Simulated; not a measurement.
# CHClSi2 at 2 levels of theory: results, times and hardware

CHClSi2 (SMILES [SiH]C#[Si]Cl) has 5 atoms, and is taken here as neutral and with spin multiplicity 3, which need not be its ground state. A run at the r²SCAN-D4/def2-SVP level (73 basis functions) finished in 4.8 s, on 1 thread of an Arm Neoverse V1. Every run below took under ten seconds.

Neighbour distances: Si–Cl 2.07 Å, Si–C 1.76 Å, Si–H 1.47 Å. Single points, run with an electronic-structure code. Settings: unrestricted. Each one ran with 1 thread of an Arm Neoverse V1.
- r²SCAN-D4 (def2-SVP, 73 functions; no search from other starts): 4.8 s; energy −1077.30357 hartree
- HF (STO-3G, 33 functions): 1.4 s; energy −1063.61920 hartree

No ratio is drawn from the two times, since the runs differ in settings. ⟨S²⟩ of the unrestricted determinant reaches 3.24, against 2.00 for a pure spin state.

The r²SCAN-D4/def2-SVP run was launched with `dft run input.yaml --threads 1 --pin off --max-ram 2610MiB --events-out events.jsonl --progress --plain --runs-dir runs`.

Each time is the wall time of a single run on a shared host, where other jobs can slow it. The times of the program are those of a development build of December 2026. Unless noted, its times include a search for a lower state from other starts. Results belong to these settings; their convergence is not shown here.
